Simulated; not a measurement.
# The cost of calculations on Al2SiH2OCl

Al2SiH2OCl has 7 atoms, and is taken here as neutral and with spin multiplicity 2. A run at the r²SCAN-D4/def2-SVP level (96 basis functions) finished in 4.8 s, on 2 threads of an Intel Xeon Platinum 8259CL (Cascade Lake). Every run below took under ten seconds.

Neighbour distances include: Al–Cl 2.13 to 2.36 Å, Al–Si 2.49 Å, Si–O 1.62 Å, Al–O 1.74 Å. Single points, computed with an electronic-structure code. Settings: unrestricted. Hardware for each run: 2 threads of an Intel Xeon Platinum 8259CL (Cascade Lake).
- r²SCAN-D4 (def2-SVP, 96 functions; no search from other starts): 4.8 s; energy −1310.45115 hartree
- HF (STO-3G, 43 functions): 0.85 s; energy −1293.28779 hartree

No cost ratio is given, since the runs differ in settings.

The r²SCAN-D4/def2-SVP run was launched with `dft run input.yaml --threads 2 --pin off --max-ram 4350MiB --events-out events.jsonl --progress --plain --runs-dir runs`.

Each time is the wall time of a single run on a host shared with other jobs, which makes it rough. The program was a development build of December 2026, and later builds may differ in speed. Unless noted, its times include a search for a lower state from other starts. Results belong to these settings; their convergence is not shown here.
